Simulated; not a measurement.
# The cost of calculations on HfTaB2

The system is a crystal of composition HfTaB2. A relaxation at fixed volume at the r²SCAN level (4 atoms, 8×8×8 k mesh) needed 30 s, on 4 threads of an Arm Neoverse V2.

Starting cell: 4 atoms, space group Amm2, edges of 3.160, 4.807 and 4.807 Å, angles of 41.1°, 90° and 90°, 12.00 Å³ per atom. Relaxations at fixed volume, run with an electronic-structure code. Settings: an 8×8×8 k mesh; no spin polarisation. Hardware for each run: 4 threads of an Arm Neoverse V2.

| Method | Basis | Gap (eV) | Wall time |
| --- | --- | --- | --- |
| LDA | PAW, 420 eV | none | 17 s |
| BLYP | PAW, 420 eV | none | 22 s |
| r²SCAN | PAW, 500 eV | none | 30 s |

No ratio to LDA is drawn for r²SCAN, since the runs differ in settings.

The r²SCAN run was launched with `dft run input.yaml --threads 4 --pin off --max-ram 8192MiB --backend cpu --events-out ev --progress --plain --runs-dir out`.

Each time is the wall time of a single run on a host shared with other jobs, which makes it rough. The times of the program are those of a development build of December 2026. Results belong to these settings; their convergence is not shown here.
